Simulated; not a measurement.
# C4H5BClN: results and run times by method

C4H5BClN (SMILES NC1=CC(Cl)=CB1) has 12 atoms, and is taken here as neutral and with spin multiplicity 1. A run at the r²SCAN-D4/def2-SVP level (127 basis functions) took 3.3 s, on 2 threads of an Intel Xeon Platinum 8259CL (Cascade Lake). Every run below took under ten seconds.

Neighbour distances include: C–Cl 1.71 Å, C–N 1.35 Å, C–C 1.35 to 1.45 Å, B–C 1.52 to 1.62 Å. Single points, computed with an electronic-structure code. Each one ran with 2 threads of an Intel Xeon Platinum 8259CL (Cascade Lake).
- r²SCAN-D4 (def2-SVP, 127 functions; no search from other starts): 3.3 s; energy −694.70546 hartree, HOMO–LUMO gap 1.38 eV
- HF (STO-3G, 44 functions): 0.50 s; energy −685.13911 hartree

No cost ratio is given, since the runs differ in settings.

The r²SCAN-D4/def2-SVP run was launched with `dft run input.yaml --threads 2 --pin off --max-ram 5220MiB --events-out events.jsonl --progress --plain --runs-dir runs`.

Times are wall-clock times, each measured once on a host shared with other jobs, which makes it rough. The program was a development build of December 2026, and later builds may differ in speed. Unless noted, its times include a search for a lower state from other starts. Results belong to these settings; their convergence is not shown here.
